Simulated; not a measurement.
# What PBE and HSE06 cost for GeSi16C15

The system is a supercell of composition GeSi16C15 with a charge of +1 per cell. A run at the HSE06 level (32 atoms, 1×1×1 shifted k mesh) needed 34 s, on 8 threads of an Arm Neoverse V1, building on an earlier run. Every run below took under a minute.

Cell: 32 atoms, edges of 7.586 Å, angles of 109.5°, 10.50 Å³ per atom. Single points with forces, run with an electronic-structure code. Settings: a 1×1×1 shifted k mesh; spin-polarised; total moment held. Each run used 8 threads of an Arm Neoverse V1.

| Method | Basis | Gap (eV) | Largest force (eV/Å) | Net moment (μB) | Wall time | Notes |
| --- | --- | --- | --- | --- | --- | --- |
| PBE | PAW (an earlier set), 550 eV | 0.24 | 0.002 | 1.00 | 5.1 s |  |
| r²SCAN | PAW (an earlier set), 500 eV | 0.39 | 0.238 | 1.00 | 8.6 s |  |
| HSE06 | PAW (an earlier set), 420 eV | – | 0.196 | – | 34 s | started from an earlier run; also populations, field gradients and analysis of states |

No ratio to PBE is drawn for r²SCAN or HSE06, since the runs differ in settings. At one k point in this cell, the results of HSE06 may be off.

The HSE06 run was launched with `dft run input.yaml --threads 8 --pin off --max-ram 19783MiB --backend cpu --events-out ev --progress --plain --runs-dir out`.

Times are wall-clock times, each measured once on a host shared with other jobs, which makes it rough. The program was a development build of December 2026, and later builds may differ in speed. With spin, its times can include a search for a lower state. Gaps lie between the cell's highest filled and lowest empty level on the k mesh. The 1×1×1 mesh is coarse, and a denser one would cost more. Results belong to these settings; their convergence is not shown here.
